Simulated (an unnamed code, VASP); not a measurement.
# Timings for CdTe: PBE, G₀W₀+BSE@PBE and more

The system is a crystal of composition CdTe. A run at the G₀W₀+BSE@PBE level (2 atoms, 6×6×6 k mesh) took 13 min in VASP, with 4 MPI ranks on an Intel Xeon Platinum 8375C (Ice Lake).

Cell: 2 atoms, space group F-43m, edges of 4.533 Å, angles of 60°, 32.92 Å³ per atom. Single points, run with VASP 6.6.1. Settings: no spin polarisation.

| Method | Basis | k mesh | Gap (eV) | Lowest direct exciton (eV) | Pressure (GPa) | Correlation energy (eV/atom) | Wall time | Hardware | Notes |
| --- | --- | --- | --- | --- | --- | --- | --- | --- | --- |
| PBE | PAW (Cd, Te), 520 eV | 4×4×4 | 0.86 | – | 4.6 | – | 18 s | 1 MPI rank, Intel Xeon Platinum 8259CL (Cascade Lake) | also fields on a grid |
| r²SCAN | PAW (Cd, Te), 550 eV | 4×4×4 | 1.37 | – | 3.6 | – | 33 s | 1 MPI rank, Intel Xeon |  |
| HF | PAW (Cd, Te), 520 eV | 4×4×4 | 6.82 | – | 6.1 | – | 20 min | 1 MPI rank, Intel Xeon Platinum 8375C (Ice Lake) |  |
| B3LYP | PAW (Cd, Te), 520 eV | 4×4×4 | 1.99 | – | 5.9 | – | 15 min | 1 MPI rank, Intel Xeon Platinum 8259CL (Cascade Lake) |  |
| HSE06 | PAW (Cd, Te), 520 eV | 4×4×4 | 1.67 | – | 3.5 | – | 12 min | 1 MPI rank, Intel Xeon Platinum 8259CL (Cascade Lake) | also fields on a grid |
| PBE0 | PAW (Cd, Te), 520 eV | 4×4×4 | 2.36 | – | 3.4 | – | 26 min | 1 MPI rank, Intel Xeon Platinum 8259CL (Cascade Lake) | also fields on a grid |
| PBE0 | PAW (Cd, Te), 520 eV | 6×6×6 | 2.26 | – | 3.2 | – | 20 min | 4 MPI ranks, Intel Xeon 6975P-C (Granite Rapids) | PRECFOCK = Fast; also bands on a path |
| RPA@PBE | PAW (Cd_GW, Te_GW), 300 eV | 2×2×2 | – | – | – | −11.225 | 69 s | 4 MPI ranks, Intel Xeon Platinum 8488C (Sapphire Rapids) | response to 200 eV, extrapolated; PRECFOCK = Fast |
| G₀W₀@PBE | PAW (Cd_GW, Te_GW), 300 eV | 4×4×4 | 1.59 | – | – | – | 63 s | 4 MPI ranks, AMD EPYC 9R45 (Zen 5) | 228 bands; screening to 130 eV; PRECFOCK = Fast |
| QSGW₀@PBE | PAW (Cd_GW, Te_GW), 300 eV | 4×4×4 | 1.79 | – | – | – | 9.3 min | 4 MPI ranks, Intel Xeon Platinum 8375C (Ice Lake) | 228 bands; screening to 130 eV; 4 iterations; PRECFOCK = Fast |
| evGW₀@HSE06 | PAW (Cd_GW, Te_GW), 300 eV | 4×4×4 | 2.11 | – | – | – | 5.3 min | 4 MPI ranks, Intel Xeon 6975P-C (Granite Rapids) | 228 bands; screening to 130 eV; 4 iterations; PRECFOCK = Fast |
| G₀W₀+BSE@PBE | PAW (Cd_GW, Te_GW), 200 eV | 6×6×6 | 1.68 | 1.53 | – | – | 13 min | 4 MPI ranks, Intel Xeon Platinum 8375C (Ice Lake) | 109 bands; screening to 160 eV; BSE over 6 filled and 8 empty bands; PRECFOCK = Fast in GW |

With matching settings and hardware, PBE0 (4×4×4 mesh) took about 89 times as long as PBE. No ratio to PBE is drawn for the other higher levels, because of different hardware or settings or possibly different loads on the hosts. The gap is 1.13 eV wider with B3LYP than with PBE. The 1.59 eV of G₀W₀@PBE is a quasiparticle gap; its starting point has 0.85 eV. The exciton of G₀W₀+BSE@PBE is to be compared with that run's direct quasiparticle gap of 1.68 eV. The times of r²SCAN, HF, B3LYP, HSE06, PBE0 (4×4×4 mesh) and PBE0 (6×6×6 mesh) include a first step with PBE, which took 9.7 s, 9.8 s, 17 s, 10 s, 20 s and 4.1 s. Of the 13 min for G₀W₀+BSE@PBE, the GW step itself took 4.7 min and the BSE step took 8.0 min. A busy host probably lengthened the run of evGW₀@HSE06.

The starting cell is the same as above. Relaxations of cell and atoms, run with the unnamed code. Settings: no spin polarisation.

| Method | Basis | k mesh | Relaxed volume (Å³/atom) | Gap (eV) | Notes |
| --- | --- | --- | --- | --- | --- |
| PBE | all-electron LAPW | 7×7×7 | 36.22 | 0.59 |  |
| r²SCAN | PAW, 500 eV | 7×7×7 | 35.22 | 1.17 |  |
| HF | PAW, 420 eV | 4×4×4 | 38.56 | 6.90 | also fields on a grid |
| HSE06 | PAW, 420 eV | 4×4×4 | 35.50 | 1.51 | also fields on a grid |

No ratio to PBE is drawn for r²SCAN or HSE06, since the runs differ in hardware and settings.

Another cell: 2 atoms, space group F-43m, edges of 4.639 Å, angles of 60°, 35.29 Å³ per atom. Single points, computed with the unnamed code.

| Method | Basis | k mesh | Gap (eV) | Pressure (GPa) | Notes |
| --- | --- | --- | --- | --- | --- |
| PBE | PAW, 420 eV | 4×4×4 | 0.65 | 1.2 | no spin polarisation; also forces and stress |
| r²SCAN+SOC | fully relativistic PAW, 500 eV | 6×6×6 | 0.90 | 0.0 | noncollinear spin; also forces, stress and bands on a path |
| HSE06 | PAW, 420 eV | 4×4×4 | 1.53 | 0.2 | no spin polarisation; also forces, stress and bands on a path |
| G₀W₀@PBE | PAW, 420 eV | 4×4×4 | 1.19 | – | 960 empty bands; screening to 300 eV; contour deformation; no spin polarisation |

No ratio to PBE is drawn for r²SCAN+SOC, HSE06 or G₀W₀@PBE, since the runs differ in hardware and settings. The gap is 0.88 eV wider with HSE06 than with PBE. The 1.19 eV of G₀W₀@PBE is a quasiparticle gap; its starting point has 0.65 eV.

Each step of the G₀W₀+BSE@PBE run was launched with `mpirun -np 4 vasp_std > vasp.out`.

Times are wall-clock times, each measured once on a shared host, where other jobs can slow it. The unnamed code was a development build of December 2026. Gaps are read on the k mesh, which can miss the band edges. The 2×2×2 mesh is coarse, and a denser one would cost more. The results hold for the settings shown, and need not be converged.
